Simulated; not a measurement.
Ga64As63Te: results and run times by method

The system is a supercell of composition Ga64As63Te with a charge of +1 per cell. A run at the HSE06 level (128 atoms, 1×1×1 shifted k mesh) took 4.3 min, on one NVIDIA GB200 GPU and 8 threads of an Arm Neoverse V2. Every run below took under five minutes.

Cell: 128 atoms, edges of 16.009 Å, angles of 60°, 22.67 Å³ per atom. Single points with forces, populations and analysis of states, run with an electronic-structure code. Settings: a 1×1×1 shifted k mesh; no spin polarisation; symmetry off. Each run used one NVIDIA GB200 GPU and 8 threads of an Arm Neoverse V2.

Method  Basis        Gap (eV)  Largest force (eV/Å)  Wall time
r²SCAN  PAW, 500 eV  1.46      0.051                 14 s
HSE06   PAW, 420 eV  –         0.048                 4.3 min

No ratio is drawn from the two times, since the runs differ in settings. At one k point in this cell, the results of HSE06 may be off.

The HSE06 run was launched with:
    dft run in.yaml --threads 8 --pin off --max-ram 118750MiB --runs-dir r --events-out ev --progress --plain --backend cuda --devices 0, --max-vram 170GiB

Each time is the wall time of a single run on a shared host, where other jobs can slow it. Other jobs may have used the GPU too. The program was a development build of December 2026, and later builds may differ in speed. Gaps lie between the cell's highest filled and lowest empty level on the k mesh. The results hold for the settings shown, and need not be converged.
